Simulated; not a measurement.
# AgSn2 at 11 levels of theory: results, times and hardware

AgSn2 has 3 atoms, and is taken here as neutral and with spin multiplicity 4, which need not be its ground state. A run at the CCSD(T)/def2-SVP level (83 basis functions) finished in 36 s, on 4 threads of an Arm Neoverse V2, building on an earlier run. Every run below took under a minute.

Neighbour distances: Sn–Sn 3.12 Å, Ag–Sn 2.71 Å. Single points, computed with an electronic-structure code. Settings: unrestricted; no search from other starts. Each one ran with 4 threads of an Arm Neoverse V2.

| Method | Basis | Energy (hartree) | Correlation energy (hartree) | Wall time | Notes |
| --- | --- | --- | --- | --- | --- |
| PBE-D4 | def2-TZVP (140 functions) | −575.63517 | – | 3.7 s | core potential; started from an earlier run |
| revPBE-D4 | def2-TZVP (140 functions) | −575.78042 | – | 5.0 s | core potential; started from an earlier run |
| r²SCAN-D4 | def2-TZVP (140 functions) | −575.82425 | – | 15 s | core potential; started from an earlier run |
| HF | STO-3G (81 functions) | −17073.12756 | – | 17 s |  |
| CAM-B3LYP-D4 | def2-TZVP (140 functions) | −575.52966 | – | 9.5 s | core potential; started from an earlier run |
| PBE0-D4 | def2-TZVP (140 functions) | −575.62007 | – | 8.0 s | core potential; started from an earlier run |
| ωB97M-V | def2-TZVP (140 functions) | −575.43411 | – | 37 s | core potential; started from an earlier run |
| B2PLYP | def2-TZVP (140 functions) | −575.04414 | – | 10 s | 8 frozen orbitals; core potential; started from an earlier run |
| MP2 | def2-TZVP (140 functions) | −573.89694 | −1.05833 | 7.5 s | 8 frozen orbitals; core potential; started from an earlier run |
| RPA@PBE | def2-TZVP (140 functions) | −574.21567 | −1.43990 | 6.5 s | 8 frozen orbitals; core potential; started from an earlier run |
| CCSD(T) | def2-SVP (83 functions) | −573.32859 | −0.53479 | 36 s | 8 frozen orbitals; core potential; started from an earlier run |

No ratio to PBE-D4/def2-TZVP is drawn for the higher levels, because of different settings or a start from an earlier run. ⟨S²⟩ of the unrestricted determinant reaches 4.85, against 3.75 for a pure spin state. The T1 diagnostic reaches 0.082, so coupled cluster is less dependable here than usual.

The CCSD(T)/def2-SVP run was launched with `dft run in.yaml --threads 4 --pin off --events-out ev --progress --plain --max-ram 3916MiB`.

Times are wall-clock times, each measured once on a shared host, where other jobs can slow it. The times of the program are those of a development build of December 2026. Results belong to these settings; their convergence is not shown here.
